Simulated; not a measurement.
# Timings for MgBH: PBE, full CI and more

MgBH has 3 atoms, and is taken here as neutral and with spin multiplicity 1. A run at the full CI/cc-pVDZ level (37 basis functions) took 49 s, on 1 thread of an Intel Xeon at 2.6 GHz. Every run below took under a minute.

Neighbour distances: Mg–B 2.40 Å, B–H 1.23 Å. The geometry need not be a minimum. Single points, run with an electronic-structure code. Hardware for each run: 1 thread of an Intel Xeon at 2.6 GHz.

| Method | Basis | Energy (hartree) | Correlation energy (hartree) | Wall time | Notes |
| --- | --- | --- | --- | --- | --- |
| BLYP | cc-pVDZ (37 functions) | −225.37572 | – | 4.7 s | unrestricted |
| PBE | cc-pVDZ (37 functions) | −225.20947 | – | 7.0 s | unrestricted |
| B97M-V | cc-pVDZ (37 functions) | −225.34621 | – | 20 s | unrestricted |
| r²SCAN | cc-pVDZ (37 functions) | −225.33037 | – | 12 s | unrestricted |
| HF | cc-pVDZ (37 functions) | −224.75567 | – | 1.9 s | unrestricted |
| B3LYP | cc-pVDZ (37 functions) | −225.40661 | – | 3.7 s | unrestricted |
| PBE0 | cc-pVDZ (37 functions) | −225.23425 | – | 4.2 s | unrestricted |
| ωB97M-V | cc-pVDZ (37 functions) | −225.34701 | – | 11 s | unrestricted |
| B2PLYP | cc-pVDZ (37 functions) | −225.22961 | – | 4.4 s | 6 frozen orbitals; unrestricted |
| MP2 | cc-pVDZ (37 functions) | −224.83433 | −0.10483 | 0.30 s | no frozen orbitals |
| RPA@PBE | cc-pVDZ (37 functions) | −224.94460 | −0.22391 | 12 s | 6 frozen orbitals; unrestricted |
| SC-NEVPT2(2,2) | cc-pVDZ (37 functions) | −224.84194 | – | 0.39 s | frozen core |
| CCSD(T) | cc-pVDZ (37 functions) | −224.86767 | −0.11201 | 2.9 s | 6 frozen orbitals; unrestricted |
| CCSDT(Q) | cc-pVDZ (37 functions) | −224.87255 | −0.14306 | 1.7 s | 6 frozen orbitals |
| CCSDTQ | 6-31G (24 functions) | −224.80776 | −0.10910 | 9.5 s | 6 frozen orbitals; no search from other starts; also forces |
| full CI | cc-pVDZ (37 functions) | −224.87259 | – | 49 s | 6 frozen orbitals |

With matching settings and hardware, full CI/cc-pVDZ took about 29 times as long as CCSDT(Q)/cc-pVDZ. ⟨S²⟩ of the unrestricted determinant reaches 0.87, against 0.00 for a pure spin state. The T1 diagnostic reaches 0.089, so coupled cluster is less dependable here than usual.

The full CI/cc-pVDZ run was launched with `dft run in.yaml --threads 1 --pin off --events-out ev --progress --plain --max-ram 2393MiB`.

Times are wall-clock times, each measured once on a host shared with other jobs, which makes it rough. The program was a development build of December 2026, and later builds may differ in speed. Unless noted, its times include a search for a lower state from other starts. The results hold for the settings shown, and need not be converged.
